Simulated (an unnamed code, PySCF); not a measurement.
# The cost of calculations on C3H5NS

C3H5NS (SMILES CSCC#N) has 10 atoms, and is taken here as neutral and with spin multiplicity 1. A run at the CCSD(T)/def2-SVP level (99 basis functions) finished in 6.6 s in the unnamed code, on 2 threads of an Arm Neoverse V1.

Neighbour distances: C–S 1.81 to 1.83 Å, C–N 1.16 Å, C–C 1.46 Å, C–H 1.10 Å. Single points, computed with the unnamed code. Hardware for each run: 2 threads of an Arm Neoverse V1.
- MP2 (def2-TZVPP, 236 functions; 9 frozen orbitals): 5.1 s; energy −569.41674 hartree, correlation energy −0.86090 hartree
- CCSD(T) (def2-SVP, 99 functions; 9 frozen orbitals): 6.6 s; energy −568.98565 hartree, correlation energy −0.76625 hartree

No cost ratio is given, since the runs differ in settings.

Another geometry was used too. Neighbour distances: C–S 1.80 to 1.82 Å, C–N 1.16 Å, C–C 1.46 Å, C–H 1.10 Å. NMR calculation, computed with PySCF 2.14.0 (with in-house routines). Settings: pcSseg-1 (117 functions); density fitting; PBE0. Result: mean C shielding 130.5 ppm, mean H shielding 28.82 ppm, HOMO–LUMO gap 6.95 eV.

Another geometry was used too. Neighbour distances: C–S 1.82 to 1.84 Å, C–N 1.14 Å, C–C 1.43 Å, C–H 1.08 to 1.09 Å. Single point, run with the unnamed code. Settings: def2-SVP (99 functions); no search from other starts. r²SCAN-D4 took 1.7 s on 2 threads of an Arm Neoverse V1. Result: energy −569.85549 hartree.

The CCSD(T)/def2-SVP run was launched with `dft run input.yaml --threads 2 --pin off --max-ram 4350MiB --events-out events.jsonl --progress --plain --runs-dir runs`.

Times are wall-clock times, each measured once on a host shared with other jobs, which makes it rough. The unnamed code was a development build of December 2026, and later builds may differ in speed. Unless noted, its times include a search for a lower state from other starts. The results hold for the settings shown, and need not be converged.
